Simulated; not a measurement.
How long does r²SCAN take for RbAgO2?

The system is a crystal of composition RbAgO2. A relaxation of cell and atoms at the r²SCAN level (8 atoms, 6×6×6 k mesh) finished in 3.9 min, on 1 thread of an Arm Neoverse V1.

Starting cell: 8 atoms, space group Cmcm, edges of 6.630, 6.630 and 5.944 Å, angles of 90°, 90° and 139.8°, 21.08 Å³ per atom. Relaxations of cell and atoms, computed with an electronic-structure code. Settings: a 6×6×6 k mesh; no spin polarisation. Each run used 1 thread of an Arm Neoverse V1.

Method  Basis        Relaxed volume (Å³/atom)  Gap (eV)  Wall time
PBE     PAW, 420 eV  22.51                     1.10      4.8 min
r²SCAN  PAW, 500 eV  21.13                     1.47      3.9 min

No ratio is drawn from the two times, since the runs differ in settings.

The r²SCAN run was launched with:
    dft run input.yaml --threads 1 --pin off --max-ram 2560MiB --backend cpu --events-out ev --progress --plain --runs-dir out

Times are wall-clock times, each measured once on a shared host, where other jobs can slow it. The program was a development build of December 2026, and later builds may differ in speed. Gaps are read on the k mesh, which can miss the band edges. The results hold for the settings shown, and need not be converged.
